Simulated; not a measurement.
# The cost of calculations on C26H26O4Si2

C26H26O4Si2 (SMILES C[Si](C)(C)C#Cc1ccc(-c2ccc(-c3ccc(-c4ccc(C#C[Si](C)(C)C)o4)o3)o2)o1) has 58 atoms, and is taken here as neutral and with spin multiplicity 3, which need not be its ground state. A run at the PBE0-D4/def2-TZVP level (1160 basis functions) finished in 35 s, on one NVIDIA H100 GPU and 2 threads of an AMD EPYC 7R13 (Zen 3).

Neighbour distances: Si–C 1.85 to 1.89 Å, C–O 1.36 to 1.38 Å, C–C 1.24 to 1.43 Å, C–H 1.09 to 1.11 Å. Single points, computed with an electronic-structure code. Settings: def2-TZVP (1160 functions); unrestricted; no search from other starts; density fitting. Each run used one NVIDIA H100 GPU and 2 threads of an AMD EPYC 7R13 (Zen 3).

| Method | Energy (hartree) | Wall time | Notes |
| --- | --- | --- | --- |
| PBE-D4 | −1884.84724 | 22 s | started from an earlier run |
| PBE0-D4 | −1884.95646 | 35 s |  |

No cost ratio is given, since the runs differ in settings.

The PBE0-D4 run was launched with `dft run in.yaml --threads 2 --pin off --events-out ev --progress --plain --max-ram 32768MiB --backend cuda --devices 0, --max-vram 18GiB`.

Each time is the wall time of a single run on a host shared with other jobs, which makes it rough. Other jobs may have used the GPU too. The times of the program are those of a development build of December 2026. Results belong to these settings; their convergence is not shown here.
